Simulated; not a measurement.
# How long does PBE0 take for Sn2SeF6?

Sn2SeF6 has 9 atoms, and is taken here with a charge of +1 and with spin multiplicity 2. A run at the PBE0-D4/def2-SVP level (168 basis functions) needed 9.0 s, on 4 threads of an AMD EPYC 7R43 (Zen 3). Every run below took under ten seconds.

Neighbour distances: Sn–Sn 3.40 Å, Sn–Se 2.47 to 2.59 Å, Sn–F 1.91 to 2.32 Å. Single points, computed with an electronic-structure code. Settings: def2-SVP (168 functions); unrestricted; no search from other starts; core potential. Hardware for each run: 4 threads of an AMD EPYC 7R43 (Zen 3).
- PBE-D4 (started from an earlier run): 7.0 s; energy −3427.35062 hartree
- BHLYP-D4 (started from an earlier run): 9.5 s; energy −3427.86287 hartree
- PBE0-D4: 9.0 s; energy −3427.40600 hartree

No ratio to PBE-D4 is drawn for BHLYP-D4 or PBE0-D4, because of different settings or a start from an earlier run.

The PBE0-D4 run was launched with `dft run in.yaml --threads 4 --pin off --events-out ev --progress --plain --max-ram 4787MiB`.

Each time is the wall time of a single run on a host shared with other jobs, which makes it rough. The program was a development build of December 2026, and later builds may differ in speed. Results belong to these settings; their convergence is not shown here.
